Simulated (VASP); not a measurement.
# How long does r²SCAN take for B26CP27?

The system is a supercell of composition B26CP27. A run at the r²SCAN level (54 atoms, 3×3×3 k mesh) took 92 min in VASP, with 1 MPI rank on an AMD EPYC (Zen 5).

Cell: 54 atoms, edges of 9.627 Å, angles of 60°, 11.68 Å³ per atom. Single points with forces, stress and populations, computed with VASP 6.6.1. Settings: a 3×3×3 k mesh; spin-polarised.
- PBE (plane waves to 520 eV with PAW (B, C, P); also fields on a grid): 5.2 min on one NVIDIA H100 GPU and 1 MPI rank on an Intel Xeon Platinum 8481C (Sapphire Rapids); no gap, pressure −0.3 GPa, largest force 0.026 eV/Å, net moment 0.17 μB
- r²SCAN (plane waves to 580 eV with PAW (B, C, P); also field gradients): 92 min with 1 MPI rank on an AMD EPYC (Zen 5); no gap, pressure −1.9 GPa, largest force 0.035 eV/Å, net moment 0.27 μB

No cost ratio is given, since the runs differ in hardware and settings. The time of r²SCAN includes a first step with PBE, which took 26 min.

Each step of the r²SCAN run was launched with `mpirun -np 1 vasp_std > vasp.out`.

Each time is the wall time of a single run on a host shared with other jobs, which makes it rough. Other jobs may have used the GPU too. The results hold for the settings shown, and need not be converged.
